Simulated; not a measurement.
# Timings for SiH4OBr: PBE, CCSD(T) and more

SiH4OBr has 7 atoms, and is taken here with a charge of +1 and with spin multiplicity 1. A run at the CCSD(T)/def2-TZVPP level (177 basis functions) needed 65 s, on 2 threads of an Arm Neoverse V1. Every run below took under five minutes.

Neighbour distances: Si–O 1.56 Å, Br–H 1.43 Å, Si–H 1.47 Å, O–H 1.00 Å. No bond of normal length joins SiH3O and HBr, which come within 2.18 Å. Single points, run with an electronic-structure code. Settings: def2-TZVPP (177 functions). Hardware for each run: 2 threads of an Arm Neoverse V1.
- PBE-D4: 1.9 s; energy −2940.43246 hartree
- r²SCAN-D4: 3.9 s; energy −2940.96943 hartree
- B3LYP-D4: 3.0 s; energy −2941.11248 hartree
- PBE0-D4: 2.9 s; energy −2940.54855 hartree, HOMO–LUMO gap 4.69 eV
- ωB97M-V: 9.5 s; energy −2940.85458 hartree
- CCSD(T) (15 frozen orbitals): 65 s; energy −2939.02810 hartree, correlation energy −0.68426 hartree

On like hardware and at like settings, r²SCAN-D4 took about 2.1 times as long as PBE-D4, ωB97M-V about 5.0 times and CCSD(T) about 34 times.

The CCSD(T) run was launched with `dft run in.yaml --threads 2 --pin off --events-out ev --progress --plain --max-ram 4352MiB`.

Each time is the wall time of a single run on a shared host, where other jobs can slow it. The program was a development build of December 2026, and later builds may differ in speed. Unless noted, its times include a search for a lower state from other starts. Results belong to these settings; their convergence is not shown here.
